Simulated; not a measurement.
# What PBE0 and CCSD(T) cost for CH3FO3W

CH3FO3W (SMILES C[O][W](=[O])(=[O])[F]) has 9 atoms, and is taken here as neutral and with spin multiplicity 3, which need not be its ground state. A run at the CCSD(T)/def2-SVP level (117 basis functions) finished in 65 s, on 2 threads of an Intel Xeon 6975P-C (Granite Rapids). Every run below took under five minutes.

Neighbour distances: W–F 1.88 Å, W–O 1.75 to 1.87 Å, C–O 1.40 Å, C–H 1.10 Å. Single points, computed with an electronic-structure code. Settings: unrestricted; core potential. Each one ran with 2 threads of an Intel Xeon 6975P-C (Granite Rapids).
- MP2 (def2-TZVPP, 253 functions; 5 frozen orbitals): 30 s; energy −431.80249 hartree, correlation energy −1.53203 hartree
- CCSD(T) (def2-SVP, 117 functions; 5 frozen orbitals): 65 s; energy −431.01171 hartree, correlation energy −1.22834 hartree

No ratio is drawn from the two times, since the runs differ in settings. ⟨S²⟩ of the unrestricted determinant reaches 2.29, against 2.00 for a pure spin state.

Another geometry was used too. Neighbour distances: W–F 1.87 Å, W–O 1.70 to 1.85 Å, C–O 1.40 Å, C–H 1.10 Å. Single point, run with an electronic-structure code. Settings: def2-SVPD (171 functions); unrestricted; core potential. PBE0 took 20 s on 2 threads of an Intel Xeon 6975P-C (Granite Rapids). Result: energy −431.88500 hartree.

The CCSD(T)/def2-SVP run was launched with `dft run input.yaml --threads 2 --pin off --max-ram 5220MiB --events-out events.jsonl --progress --plain --runs-dir runs`.

Times are wall-clock times, each measured once on a host shared with other jobs, which makes it rough. The times of the program are those of a development build of December 2026. Unless noted, its times include a search for a lower state from other starts. Results belong to these settings; their convergence is not shown here.
